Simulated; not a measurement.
What PBE and B2PLYP cost for C2H7S2

C2H7S2 has 11 atoms, and is taken here as neutral and with spin multiplicity 2. A run at the B2PLYP/def2-TZVPPD level took 8.5 s, on 8 threads of an Intel Xeon Platinum 8488C (Sapphire Rapids).

Neighbour distances: C–S 1.81 Å, S–H 1.64 Å, C–H 1.09 Å. Single points, computed with an electronic-structure code. Settings: def2-TZVPPD; unrestricted. Each one ran with 8 threads of an Intel Xeon Platinum 8488C (Sapphire Rapids).

Method     Energy (hartree)  Wall time  Notes
PBE-D4     −876.35828        5.9 s
r²SCAN-D4  −876.70132        9.0 s
B3LYP-D4   −876.86200        11 s
PBE0-D4    −876.43106        7.0 s
ωB97M-V    −876.69500        18 s
B2PLYP     −876.46554        8.5 s      12 frozen orbitals

No ratio to PBE-D4 is drawn for the higher levels, because of searches for a lower state.

The B2PLYP run was launched with:
    dft run input.yaml --threads 8 --pin off --max-ram 22528MiB --backend cpu --events-out ev --progress --plain --runs-dir out

Each time is the wall time of a single run on a host shared with other jobs, which makes it rough. The program was a development build of December 2026, and later builds may differ in speed. Unless noted, its times include a search for a lower state from other starts. The results hold for the settings shown, and need not be converged.
